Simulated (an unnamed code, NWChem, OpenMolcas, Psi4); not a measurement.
# Timings for SiH4O2: PBE, CCSD(T) and more

SiH4O2 has 7 atoms, and is taken here as neutral and with spin multiplicity 1. A run at the CCSD(T)/def2-TZVPD level (159 basis functions) finished in 22 s in the unnamed code, on 2 threads of an Intel Xeon at 2.7 GHz, building on an earlier run.

Neighbour distances: Si–O 1.66 Å, Si–H 1.48 to 1.50 Å, O–H 0.97 Å. Single points, run with the unnamed code. Settings: no search from other starts; started from an earlier run. Hardware for each run: 2 threads of an Intel Xeon at 2.7 GHz.

| Method | Basis | Energy (hartree) | Correlation energy (hartree) | HOMO–LUMO gap (eV) | Wall time | Notes |
| --- | --- | --- | --- | --- | --- | --- |
| LDA | def2-TZVP (123 functions) | −440.25144 | – | 6.69 | 1.0 s |  |
| revPBE-D4 | def2-TZVP (123 functions) | −442.41096 | – | 6.83 | 1.3 s |  |
| r²SCAN-D4 | def2-TZVP (123 functions) | −442.41503 | – | 7.76 | 2.7 s |  |
| HF | def2-TZVP (123 functions) | −441.16472 | – | 15.71 | 1.1 s |  |
| B3LYP-D4 | def2-TZVP (123 functions) | −442.54698 | – | 8.65 | 1.8 s |  |
| HSE06-D4 | def2-TZVP (123 functions) | −442.21757 | – | 8.42 | 1.7 s |  |
| ωB97M-V | def2-TZVP (123 functions) | −442.44414 | – | 13.09 | 4.4 s |  |
| PBE-QIDH | def2-TZVP (123 functions) | −442.12367 | – | – | 2.7 s | 7 frozen orbitals |
| MP2 | def2-TZVP (123 functions) | −441.76309 | −0.59836 | – | 1.7 s | 7 frozen orbitals |
| RPA@PBE | def2-TZVP (123 functions) | −442.07539 | −0.95104 | – | 2.6 s | 7 frozen orbitals |
| CCSD(T) | def2-TZVPD (159 functions) | −441.81218 | −0.64538 | – | 22 s | 7 frozen orbitals |

No ratio to LDA/def2-TZVP is drawn for the higher levels, because of different settings or a start from an earlier run.

Another geometry was used too. Neighbour distances: Si–O 1.64 Å, Si–H 1.48 Å, O–H 0.96 Å. Single points, computed with Psi4 1.11. Settings: def2-SVPD (102 functions).

| Method | Energy (hartree) | Correlation energy (hartree) | HOMO–LUMO gap (eV) | Dipole (D) | Notes |
| --- | --- | --- | --- | --- | --- |
| PBE | −441.91942 | – | 6.74 | 0.94 | also forces |
| r²SCAN | −442.13245 | – | 7.76 | 0.97 | also forces |
| HF | −440.88123 | – | 14.64 | 0.88 |  |
| PBE0 | −441.95057 | – | 9.00 | 0.91 | also forces |
| DSD-PBEP86 | −441.68042 | – | – | – | 7 frozen orbitals; density fitting for correlation |
| MP2 | −441.38359 | −0.50236 | – | – | 7 frozen orbitals |
| MP3 | −441.39798 | −0.51675 | – | – | 7 frozen orbitals |
| CCSD | −441.40762 | −0.52639 | – | – | 7 frozen orbitals |

MP2 gives 95 % of the correlation energy of CCSD.

The geometry is the same as just above. Single points, computed with OpenMolcas 26.06. Settings: def2-SVPD (102 functions). Each run used 1 thread of an Intel Xeon 6975P-C (Granite Rapids).

| Method | Energy (hartree) | Correlation energy (hartree) | HOMO–LUMO gap (eV) | Dipole (D) | Notes |
| --- | --- | --- | --- | --- | --- |
| PBE | −441.91942 | – | 6.74 | 0.94 | also forces |
| r²SCAN | −442.13247 | – | 7.76 | 0.97 | also forces |
| HF | −440.88123 | – | 14.64 | 0.88 | also forces |
| B3LYP | −442.25968 | – | 8.48 | 0.89 | also forces |
| B2PLYP | −441.98583 | – | – | – | 7 frozen orbitals |
| MP2 | −441.38359 | −0.50236 | – | – | 7 frozen orbitals |
| CCSD(T) | −441.42093 | −0.53969 | – | – | 7 frozen orbitals; Cholesky decomposition |

Another geometry was used too. Neighbour distances: Si–O 1.62 to 1.63 Å, Si–H 1.46 Å, O–H 0.95 Å. Single points, computed with NWChem 7.3.0. Each one ran with 1 thread of an Intel Xeon 6975P-C (Granite Rapids).

| Method | Basis | Energy (hartree) | HOMO–LUMO gap (eV) | Dipole (D) | Notes |
| --- | --- | --- | --- | --- | --- |
| TPSS | 6-311+G** | −442.51821 | – | – | also forces |
| B3LYP | 6-31G* (57 functions) | −442.40864 | 8.69 | 1.85 | Cartesian functions; also forces |
| B2PLYP | cc-pVTZ (150 functions) | −442.29121 | – | – | 7 frozen orbitals |

No ratio to TPSS/6-311+G** is drawn for B3LYP/6-31G* or B2PLYP/cc-pVTZ, since the runs differ in settings.

The CCSD(T)/def2-TZVPD run was launched with `dft run in.yaml --threads 2 --pin off --events-out ev --progress --plain --max-ram 4352MiB`.

Times are wall-clock times, each measured once on a host shared with other jobs, which makes it rough. The unnamed code was a development build of December 2026, and later builds may differ in speed. The results hold for the settings shown, and need not be converged.
